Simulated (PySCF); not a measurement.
# Timings for CGdO3: BLYP, CAM-B3LYP and more

CGdO3 has 5 atoms, and is taken here with a charge of +1 and with spin multiplicity 1. A run at the CAM-B3LYP level (89 basis functions) took 3.6 s in PySCF, on 2 threads of an Intel Xeon 6975P-C (Granite Rapids), building on an earlier run.

Neighbour distances: Gd–O 2.05 Å, Gd–C 2.56 Å, C–O 1.19 to 1.40 Å. Single points with forces, run with PySCF 2.14.0. Settings: Gd lcecp-1-SVP with ECP53, O def2-SVP, C def2-SVP (89 functions); density fitting; 7 f electrons in the core, outside the multiplicity; started from an earlier run. Each one ran with 2 threads of an Intel Xeon 6975P-C (Granite Rapids).
- M06-L: 4.6 s; energy −299.29311 hartree, HOMO–LUMO gap 3.20 eV
- r²SCAN: 4.5 s; energy −299.20444 hartree, HOMO–LUMO gap 2.93 eV
- CAM-B3LYP: 3.6 s; energy −299.18231 hartree, HOMO–LUMO gap 6.42 eV
- TPSSh: 4.1 s; energy −299.31381 hartree, HOMO–LUMO gap 3.26 eV

No ratio to M06-L is drawn for CAM-B3LYP or TPSSh, because of a start from an earlier run.

Another geometry was used too. Neighbour distances: Gd–O 2.03 Å, Gd–C 2.54 Å, C–O 1.17 to 1.38 Å. Single points with forces, run with PySCF 2.14.0. Settings: Gd lcecp-1-SVP with ECP53, O def2-SVP, C def2-SVP (89 functions); density fitting; 7 f electrons in the core, outside the multiplicity; started from an earlier run. Each run used 2 threads of an Arm Neoverse V1.
- BLYP: 4.3 s; energy −299.26024 hartree, HOMO–LUMO gap 1.88 eV
- HF: 2.1 s; energy −297.56065 hartree, HOMO–LUMO gap 10.48 eV

No ratio is drawn from the two times, because of a start from an earlier run.

The CAM-B3LYP run was launched with `OMP_NUM_THREADS=2 python run.py`.

Each time is the wall time of a single run on a host shared with other jobs, which makes it rough. The results hold for the settings shown, and need not be converged.
